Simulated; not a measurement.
# What PBE and BHLYP cost for CH4OSSe

CH4OSSe (SMILES OC(S)[SeH]) has 8 atoms, and is taken here as neutral and with spin multiplicity 1. A geometry optimisation at the BHLYP-D4/def2-SVP level (98 basis functions) needed 62 s, on 2 threads of an Intel Xeon Platinum 8375C (Ice Lake). Every run below took under five minutes.

Neighbour distances at the start include: C–Se 1.90 Å, C–S 1.79 Å, C–O 1.35 Å, Se–H 1.52 Å. Geometry optimisation, run with an electronic-structure code. Settings: def2-SVP (98 functions). BHLYP-D4 took 62 s on 2 threads of an Intel Xeon Platinum 8375C (Ice Lake). Result: energy −2914.87796 hartree, dipole 0.95 D.

Another geometry was used too. Neighbour distances include: C–Se 2.00 Å, C–S 1.85 Å, C–O 1.39 Å, Se–H 1.49 Å. Single point with forces, run with an electronic-structure code. Settings: def2-TZVP (171 functions). PBE-D4 took 4.4 s on 1 thread of an Intel Xeon Platinum 8488C (Sapphire Rapids). Result: energy −2914.87230 hartree, dipole 1.14 D.

The BHLYP-D4/def2-SVP run was launched with `dft run input.yaml --threads 2 --pin off --max-ram 3072MiB --backend cpu --events-out ev --progress --plain --runs-dir out`.

Each time is the wall time of a single run on a host shared with other jobs, which makes it rough. The times of the program are those of a development build of December 2026. Unless noted, its times include a search for a lower state from other starts. The results hold for the settings shown, and need not be converged.
